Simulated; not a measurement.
# How long does CCSD(T) take for Si2H4OClF?

Si2H4OClF (SMILES O[SiH2][SiH](F)Cl) has 9 atoms, and is taken here as neutral and with spin multiplicity 1. A run at the CCSD(T)/def2-TZVPP level (244 basis functions) took 2.2 min, on 4 threads of an Arm Neoverse V2.

Neighbour distances include: Si–Cl 2.06 Å, Si–Si 2.35 Å, Si–F 1.60 Å, Si–O 1.65 Å. Single points, run with an electronic-structure code. Each one ran with 4 threads of an Arm Neoverse V2.

| Method | Basis | Energy (hartree) | Correlation energy (hartree) | HOMO–LUMO gap (eV) | Dipole (D) | Wall time | Notes |
| --- | --- | --- | --- | --- | --- | --- | --- |
| PBE-D4 | def2-TZVPP (244 functions) | −1216.27013 | – | 4.91 | 0.73 | 2.4 s | also forces |
| r²SCAN-D4 | def2-TZVPP (244 functions) | −1216.77310 | – | 5.51 | 0.73 | 4.8 s | also forces |
| B3LYP-D4 | def2-TZVPP (244 functions) | −1217.00218 | – | 6.67 | 0.71 | 4.5 s | also forces |
| PBE0-D4 | def2-TZVPP (244 functions) | −1216.36484 | – | 7.03 | – | 3.2 s |  |
| ωB97X-V | def2-TZVPP (244 functions) | −1216.71184 | – | 11.39 | – | 8.0 s |  |
| B2PLYP | def2-TZVPP (244 functions) | −1216.46044 | – | – | – | 4.8 s | 17 frozen orbitals |
| MP2 | def2-QZVPP (444 functions) | −1215.31836 | −0.99995 | – | – | 18 s | 17 frozen orbitals |
| CCSD(T) | def2-TZVPP (244 functions) | −1215.27359 | −0.99503 | – | – | 2.2 min | 17 frozen orbitals |

At the same numerical settings on the same kind of machine, r²SCAN-D4/def2-TZVPP took about 2.0 times as long as PBE-D4/def2-TZVPP, and B3LYP-D4/def2-TZVPP about 1.9 times. No ratio to PBE-D4/def2-TZVPP is drawn for the other higher levels, since the runs differ in settings.

The CCSD(T)/def2-TZVPP run was launched with `dft run in.yaml --threads 4 --pin off --events-out ev --progress --plain --max-ram 10444MiB`.

Times are wall-clock times, each measured once on a host shared with other jobs, which makes it rough. The times of the program are those of a development build of December 2026. Unless noted, its times include a search for a lower state from other starts. Results belong to these settings; their convergence is not shown here.
